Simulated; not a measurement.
# How long does r²SCAN take for Si3NH4F?

Si3NH4F (SMILES F[Si]#[N+][SiH-][SiH3]) has 9 atoms, and is taken here as neutral and with spin multiplicity 1. A run at the r²SCAN-D4/def2-SVP level (102 basis functions) needed 0.91 s, on 2 threads of an Intel Xeon 6975P-C (Granite Rapids). Every run below took under ten seconds.

Neighbour distances: Si–Si 2.31 Å, Si–F 1.67 Å, Si–N 1.62 to 1.71 Å, Si–H 1.47 to 1.48 Å. Single points, computed with an electronic-structure code. Each one ran with 2 threads of an Intel Xeon 6975P-C (Granite Rapids).

| Method | Basis | Energy (hartree) | HOMO–LUMO gap (eV) | Wall time | Notes |
| --- | --- | --- | --- | --- | --- |
| r²SCAN-D4 | def2-SVP (102 functions) | −1024.93790 | 2.08 | 0.91 s | no search from other starts |
| HF | STO-3G (41 functions) | −1010.85243 | – | 0.12 s |  |

No ratio is drawn from the two times, since the runs differ in settings.

The r²SCAN-D4/def2-SVP run was launched with `dft run input.yaml --threads 2 --pin off --max-ram 4350MiB --events-out events.jsonl --progress --plain --runs-dir runs`.

Times are wall-clock times, each measured once on a host shared with other jobs, which makes it rough. The program was a development build of December 2026, and later builds may differ in speed. Unless noted, its times include a search for a lower state from other starts. Results belong to these settings; their convergence is not shown here.
